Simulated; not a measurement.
# Timings for LuRh2Cd: PBE and r²SCAN

The system is a crystal of composition LuRh2Cd. A relaxation of cell and atoms at the r²SCAN level (4 atoms, 12×12×12 k mesh) took 3.7 min, on 1 thread of an Arm Neoverse V1.

Starting cell: 4 atoms, space group Fm-3m, edges of 4.654 Å, angles of 60°, 17.82 Å³ per atom. Relaxations of cell and atoms, computed with an electronic-structure code. Settings: a 12×12×12 k mesh; no spin polarisation. Hardware for each run: 1 thread of an Arm Neoverse V1.

| Method | Basis | Relaxed volume (Å³/atom) | Gap (eV) | Wall time |
| --- | --- | --- | --- | --- |
| PBE | PAW, 420 eV | 17.75 | none | 74 s |
| r²SCAN | PAW, 500 eV | 17.24 | none | 3.7 min |

No ratio is drawn from the two times, since the runs differ in settings.

The r²SCAN run was launched with `dft run input.yaml --threads 1 --pin off --max-ram 2560MiB --backend cpu --events-out ev --progress --plain --runs-dir out`.

Times are wall-clock times, each measured once on a shared host, where other jobs can slow it. The program was a development build of December 2026, and later builds may differ in speed. Results belong to these settings; their convergence is not shown here.
